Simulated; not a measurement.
What PBE and r²SCAN cost for Cd2ZnSe3

The system is a crystal of composition Cd2ZnSe3. A run at the r²SCAN level (6 atoms, 10×10×10 k mesh) needed 88 s, on 4 threads of an Arm Neoverse V1, building on an earlier run. Every run below took under five minutes.

Cell: 6 atoms, space group I-4m2, edges of 9.617 Å, angles of 154.4°, 154.4° and 36.5°, 27.55 Å³ per atom. Single points, computed with an electronic-structure code. Settings: no spin polarisation. Each one ran with 4 threads of an Arm Neoverse V1.

Method  Basis        k mesh    Gap (eV)  Pressure (GPa)  Largest force (eV/Å)  Wall time  Notes
LDA     PAW, 420 eV  10×10×10  0.34      −4.6            0.033                 2.7 min    also forces, stress, bands on a path, DOS, Bader charges, populations and fields on a grid
PBE     PAW, 420 eV  6×6×6     0.61      0.0             0.003                 7.5 s      also forces and stress
r²SCAN  PAW, 500 eV  10×10×10  1.11      –               –                     88 s       started from an earlier run; also bands on a path

No ratio to PBE is drawn for r²SCAN, since the runs differ in settings.

The r²SCAN run was launched with:
    dft run input.yaml --threads 4 --pin off --max-ram 8192MiB --backend cpu --events-out ev --progress --plain --runs-dir out

Times are wall-clock times, each measured once on a shared host, where other jobs can slow it. The program was a development build of December 2026, and later builds may differ in speed. Gaps are read on the k mesh, which can miss the band edges. The results hold for the settings shown, and need not be converged.
